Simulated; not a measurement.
# The cost of calculations on CuSnSiH

CuSnSiH (SMILES [Si+]1=[SnH][Cu-]1) has 4 atoms, and is taken here as neutral and with spin multiplicity 1. A run at the r²SCAN-D4/def2-SVP level (80 basis functions) took 5.7 s, on 1 thread of an Arm Neoverse V1. Every run below took under a minute.

Neighbour distances: Cu–Sn 2.78 Å, Sn–Si 2.43 Å, Cu–Si 2.37 Å, Sn–H 2.08 Å. Single points, run with an electronic-structure code. Hardware for each run: 1 thread of an Arm Neoverse V1.
- r²SCAN-D4 (def2-SVP, 80 functions; no search from other starts; core potential): 5.7 s; energy −2144.56203 hartree
- HF (STO-3G, 55 functions): 14 s; energy −7869.64950 hartree

No cost ratio is given, since the runs differ in settings.

The r²SCAN-D4/def2-SVP run was launched with `dft run input.yaml --threads 1 --pin off --max-ram 2610MiB --events-out events.jsonl --progress --plain --runs-dir runs`.

Times are wall-clock times, each measured once on a shared host, where other jobs can slow it. The program was a development build of December 2026, and later builds may differ in speed. Unless noted, its times include a search for a lower state from other starts. Results belong to these settings; their convergence is not shown here.
